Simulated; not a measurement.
PHTeS: results and run times by method

PHTeS (SMILES [pH]1s[te]1) has 4 atoms, and is taken here as neutral and with spin multiplicity 1. A run at the CCSD(T)/def2-TZVPP level (148 basis functions) needed 29 s, on 2 threads of an Arm Neoverse V1. Every run below took under a minute.

Neighbour distances: Te–S 2.44 Å, P–Te 2.45 Å, P–S 2.08 Å, P–H 1.40 Å. Single points, run with an electronic-structure code. Each one ran with 2 threads of an Arm Neoverse V1.

Method     Basis                    Energy (hartree)  Wall time  Notes
r²SCAN-D4  def2-SVP (67 functions)  −1007.99395       1.2 s      no search from other starts; core potential
HF         STO-3G (46 functions)    −7277.81678       0.28 s

No cost ratio is given, since the runs differ in settings.

Another geometry was used too. Neighbour distances: Te–S 2.45 Å, P–Te 2.49 Å, P–S 2.13 Å, P–H 1.43 Å. Single point, run with an electronic-structure code. Settings: def2-TZVPP (148 functions); core potential. CCSD(T) (14 frozen orbitals) took 29 s on 2 threads of an Arm Neoverse V1. Result: energy −1006.70217 hartree, correlation energy −0.81145 hartree.

The CCSD(T)/def2-TZVPP run was launched with:
    dft run input.yaml --threads 2 --pin off --max-ram 4350MiB --events-out events.jsonl --progress --plain --runs-dir runs

Times are wall-clock times, each measured once on a host shared with other jobs, which makes it rough. The program was a development build of December 2026, and later builds may differ in speed. Unless noted, its times include a search for a lower state from other starts. Results belong to these settings; their convergence is not shown here.
